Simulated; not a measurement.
# What PBE and r²SCAN cost for Sn2As2Te

The system is a crystal of composition Sn2As2Te. A run at the r²SCAN level (5 atoms, 4×8×8 k mesh) finished in 87 s, on 1 thread of an Arm Neoverse V2. Every run below took under five minutes.

Cell: 5 atoms, space group Amm2, edges of 8.670, 4.086 and 4.086 Å, angles of 89.3°, 90° and 90°, 28.95 Å³ per atom. Single points with forces and stress, computed with an electronic-structure code. Settings: a 4×8×8 k mesh; no spin polarisation. Each run used 1 thread of an Arm Neoverse V2.

| Method | Basis | Gap (eV) | Pressure (GPa) | Largest force (eV/Å) | Wall time | Notes |
| --- | --- | --- | --- | --- | --- | --- |
| PBE | PAW, 420 eV | none | 0.0 | 0.012 | 3.4 min | also bands on a path, DOS, Bader charges and populations |
| r²SCAN | PAW, 500 eV | none | −1.5 | 0.195 | 87 s |  |

No cost ratio is given, since the runs differ in settings.

The r²SCAN run was launched with `dft run input.yaml --threads 1 --pin off --max-ram 2560MiB --backend cpu --events-out ev --progress --plain --runs-dir out`.

Times are wall-clock times, each measured once on a shared host, where other jobs can slow it. The program was a development build of December 2026, and later builds may differ in speed. The results hold for the settings shown, and need not be converged.
